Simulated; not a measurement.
# The cost of calculations on CuIn32O48

The system is a supercell of composition CuIn32O48. A run at the HSE06 level (81 atoms, 1×1×1 k mesh) took 24 s, on one NVIDIA H100 GPU and 4 threads of an AMD EPYC 7R13 (Zen 3). Every run below took under a minute.

Cell: 81 atoms, edges of 10.289 Å, angles of 90°, 13.45 Å³ per atom. Single points with forces, run with an electronic-structure code. Settings: spin-polarised; total moment held. Hardware for each run: one NVIDIA H100 GPU and 4 threads of an AMD EPYC 7R13 (Zen 3).

| Method | Basis | k mesh | Gap (eV) | Largest force (eV/Å) | Net moment (μB) | Wall time |
| --- | --- | --- | --- | --- | --- | --- |
| PBE | PAW (an earlier set), 420 eV | 1×1×1 shifted | 0.03 | 0.314 | 1.00 | 3.8 s |
| r²SCAN | PAW (an earlier set), 500 eV | 1×1×1 | 0.08 | 0.164 | 1.00 | 5.7 s |
| HSE06 | PAW (an earlier set), 420 eV | 1×1×1 | 0.26 | 0.230 | 1.00 | 24 s |

No ratio to PBE is drawn for r²SCAN or HSE06, since the runs differ in settings. At one k point in this cell, the results of HSE06 may be off.

Each time is the wall time of a single run on a host shared with other jobs, which makes it rough. Other jobs may have used the GPU too. The program was a development build of December 2026, and later builds may differ in speed. With spin, its times can include a search for a lower state. Gaps lie between the cell's highest filled and lowest empty level on the k mesh. The results hold for the settings shown, and need not be converged.
